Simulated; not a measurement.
# C3H7ClZn: results and run times by method

C3H7ClZn (SMILES C[CH](C)[Zn][Cl]) has 12 atoms, and is taken here as neutral and with spin multiplicity 1. A run at the CCSD(T)/def2-TZVPP level (297 basis functions) needed 4.0 min, on 4 threads of an Intel Xeon Platinum 8488C (Sapphire Rapids).

Neighbour distances: Zn–Cl 2.11 Å, Zn–C 1.95 Å, C–C 1.53 Å, C–H 1.09 to 1.10 Å. Single points, run with an electronic-structure code. Each one ran with 4 threads of an Intel Xeon Platinum 8488C (Sapphire Rapids).

| Method | Basis | Energy (hartree) | Correlation energy (hartree) | HOMO–LUMO gap (eV) | Dipole (D) | Wall time | Notes |
| --- | --- | --- | --- | --- | --- | --- | --- |
| LDA | def2-TZVPP (297 functions) | −2352.72829 | – | 5.08 | – | 1.6 s |  |
| revPBE-D4 | def2-TZVPP (297 functions) | −2358.02488 | – | 5.19 | – | 2.2 s |  |
| B97M-V | def2-TZVPP (297 functions) | −2357.76858 | – | 5.42 | – | 8.0 s |  |
| r²SCAN-D4 | def2-TZVPP (297 functions) | −2358.12320 | – | 5.65 | 2.81 | 4.3 s | also forces |
| HSE06-D4 | def2-TZVPP (297 functions) | −2357.68185 | – | 6.28 | – | 3.9 s |  |
| PBE0-D4 | def2-TZVPP (297 functions) | −2357.69930 | – | 7.04 | – | 3.6 s |  |
| r²SCANh-D4 | def2-TZVPP (297 functions) | −2358.10234 | – | 6.34 | – | 5.5 s |  |
| PBE-QIDH | def2-TZVPP (297 functions) | −2357.34784 | – | – | – | 7.0 s | 17 frozen orbitals |
| MP2 | def2-QZVPP (551 functions) | −2356.46589 | −1.31793 | – | – | 26 s | 17 frozen orbitals |
| RPA@PBE | def2-TZVPP (297 functions) | −2356.85292 | −1.84307 | – | – | 5.5 s | 17 frozen orbitals |
| CCSD(T) | def2-TZVPP (297 functions) | −2356.36337 | −1.27561 | – | – | 4.0 min | 17 frozen orbitals |

At the same numerical settings on the same kind of machine, PBE-QIDH/def2-TZVPP took about 4.4 times as long as LDA/def2-TZVPP, RPA@PBE/def2-TZVPP about 3.4 times and CCSD(T)/def2-TZVPP about 150 times. No ratio to LDA/def2-TZVPP is drawn for r²SCAN-D4/def2-TZVPP or MP2/def2-QZVPP, since the runs differ in settings.

The CCSD(T)/def2-TZVPP run was launched with `dft run in.yaml --threads 4 --pin off --events-out ev --progress --plain --max-ram 11315MiB`.

Times are wall-clock times, each measured once on a host shared with other jobs, which makes it rough. The program was a development build of December 2026, and later builds may differ in speed. Unless noted, its times include a search for a lower state from other starts. Results belong to these settings; their convergence is not shown here.
